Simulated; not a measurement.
Al3SiN4 at 2 levels of theory: results, times and hardware

The system is a crystal of composition Al3SiN4. A relaxation of cell and atoms at the r²SCAN level (16 atoms, 8×6×6 k mesh) needed 3.2 min, on 2 threads of an Intel Xeon Platinum 8488C (Sapphire Rapids).

Starting cell: 16 atoms, space group P6_3mc, edges of 5.136, 6.066 and 6.066 Å, angles of 120°, 90° and 90°, 10.23 Å³ per atom. Relaxation of cell and atoms, run with an electronic-structure code. Settings: plane waves to 500 eV with PAW; an 8×6×6 k mesh; no spin polarisation. r²SCAN took 3.2 min on 2 threads of an Intel Xeon Platinum 8488C (Sapphire Rapids). Result: relaxed volume 10.29 Å³/atom, no gap.

Starting cell: 16 atoms, space group P6_3mc, edges of 5.184, 6.114 and 6.114 Å, angles of 120°, 90° and 90°, 10.49 Å³ per atom. Relaxation of cell and atoms, run with an electronic-structure code. Further output: fields on a grid. Settings: plane waves to 420 eV with PAW; an 8×6×6 k mesh; no spin polarisation. PBE took 5.0 min on 2 threads of an Intel Xeon at 2.5 GHz (Skylake/Cascade Lake). Result: relaxed volume 10.54 Å³/atom, no gap.

The r²SCAN run was launched with:
    dft run input.yaml --threads 2 --pin off --max-ram 5120MiB --backend cpu --events-out ev --progress --plain --runs-dir out

Each time is the wall time of a single run on a shared host, where other jobs can slow it. The program was a development build of December 2026, and later builds may differ in speed. The results hold for the settings shown, and need not be converged.
